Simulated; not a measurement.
# GaAl3Sb4 at 4 levels of theory: results, times and hardware

The system is a crystal of composition GaAl3Sb4. A run at the HSE06 level (8 atoms, 4×4×4 k mesh) took 5.1 min, on 4 threads of an AMD EPYC 7R43 (Zen 3).

Cell: 8 atoms, space group R3m, edges of 14.451 Å, angles of 17.4°, 29.32 Å³ per atom. Single points with forces, stress and bands on a path, run with an electronic-structure code. Settings: no spin polarisation. Each one ran with 4 threads of an AMD EPYC 7R43 (Zen 3).
- PBE (plane waves to 420 eV with PAW; 8×8×8 mesh; also fields on a grid): 28 s; gap 0.60 eV, pressure 1.4 GPa, largest force 0.052 eV/Å
- r²SCAN (plane waves to 500 eV with PAW; 8×8×8 mesh): 31 s; gap 0.95 eV, pressure 0.0 GPa, largest force 0.004 eV/Å
- HSE06 (plane waves to 420 eV with PAW; 4×4×4 mesh): 5.1 min; gap 1.29 eV, pressure 0.0 GPa, largest force 0.039 eV/Å
- PBE0 (plane waves to 420 eV with PAW; 4×4×4 mesh): 5.2 min; gap 1.88 eV, pressure −0.1 GPa, largest force 0.031 eV/Å

No ratio to PBE is drawn for r²SCAN, HSE06 or PBE0, since the runs differ in settings.

Starting cell: 8 atoms, space group R3m, edges of 14.572 Å, angles of 17.4°, 30.09 Å³ per atom. Relaxation of cell and atoms, computed with an electronic-structure code. Settings: plane waves to 500 eV with PAW; a 6×6×6 k mesh; no spin polarisation. r²SCAN took 62 s on 4 threads of an AMD EPYC 7R43 (Zen 3). Result: relaxed volume 29.32 Å³/atom, gap 0.95 eV.

The HSE06 run was launched with `dft run input.yaml --threads 4 --pin off --max-ram 6451MiB --backend cpu --events-out ev --progress --plain --runs-dir out`.

Times are wall-clock times, each measured once on a host shared with other jobs, which makes it rough. The times of the program are those of a development build of December 2026. Gaps are read on the k mesh, which can miss the band edges. Results belong to these settings; their convergence is not shown here.
